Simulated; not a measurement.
# AgNO2 at 3 levels of theory: results, times and hardware

The system is a crystal of composition AgNO2. A run at the HSE06 level (4 atoms, 6×6×6 k mesh) needed 86 s, on one NVIDIA H100 GPU and 2 threads of an AMD EPYC 7R13 (Zen 3). Every run below took under five minutes.

Cell: 4 atoms, space group Imm2, edges of 4.398 Å, angles of 132.7°, 90.9° and 107.8°, 14.10 Å³ per atom. Single points with forces and stress, computed with an electronic-structure code. Settings: no spin polarisation.

| Method | Basis | k mesh | Gap (eV) | Pressure (GPa) | Largest force (eV/Å) | Wall time | Hardware | Notes |
| --- | --- | --- | --- | --- | --- | --- | --- | --- |
| PBEsol | PAW, 420 eV | 6×8×7 | 1.51 | −1.0 | 0.493 | 33 s | 2 threads, AMD EPYC (Zen 3) |  |
| r²SCAN | PAW, 500 eV | 10×10×10 | 1.81 | −0.4 | 0.321 | 87 s | 1 thread, AMD EPYC 7R13 (Zen 3) | also bands on a path, DOS, Bader charges, populations, fields on a grid and field gradients |

No ratio is drawn from the two times, since the runs differ in hardware and settings.

Another cell: 4 atoms, space group Imm2, edges of 4.367 Å, angles of 137.6°, 87° and 108.3°, 12.80 Å³ per atom. Single point with forces, stress, bands on a path and fields on a grid, run with an electronic-structure code. Settings: plane waves to 420 eV with PAW; a 6×6×6 k mesh; no spin polarisation. HSE06 took 86 s on one NVIDIA H100 GPU and 2 threads of an AMD EPYC 7R13 (Zen 3). Result: gap 2.66 eV, pressure 1.4 GPa, largest force 1.187 eV/Å.

The forces show that the atoms are well away from equilibrium.

The r²SCAN run was launched with `dft run input.yaml --threads 1 --pin off --max-ram 3072MiB --backend cpu --events-out ev --progress --plain --runs-dir out`.

Each time is the wall time of a single run on a shared host, where other jobs can slow it. Other jobs may have used the GPU too. The times of the program are those of a development build of December 2026. Gaps are read on the k mesh, which can miss the band edges. Results belong to these settings; their convergence is not shown here.
